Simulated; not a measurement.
# What PBE and BHLYP cost for C4H11NO

C4H11NO (SMILES CCC(O)NC) has 17 atoms, and is taken here as neutral and with spin multiplicity 1. A geometry optimisation at the BHLYP-D4/STO-3G level (41 basis functions) finished in 31 s, on 1 thread of an Arm Neoverse V1. Every run below took under a minute.

Neighbour distances at the start include: C–O 1.50 Å, C–N 1.44 to 1.49 Å, C–C 1.51 to 1.55 Å, O–H 0.97 Å. Geometry optimisations, computed with an electronic-structure code. Settings: STO-3G (41 functions). Each run used 1 thread of an Arm Neoverse V1.
- PBE-D4: 42 s; energy −284.98802 hartree, dipole 1.34 D
- BHLYP-D4 (no search from other starts): 31 s; energy −285.21188 hartree, dipole 1.50 D

No ratio is drawn from the two times, since the runs differ in settings.

The BHLYP-D4 run was launched with `dft run input.yaml --threads 1 --pin off --max-ram 2048MiB --backend cpu --events-out ev --progress --plain --runs-dir out`.

Times are wall-clock times, each measured once on a host shared with other jobs, which makes it rough. The times of the program are those of a development build of December 2026. Unless noted, its times include a search for a lower state from other starts. Results belong to these settings; their convergence is not shown here.
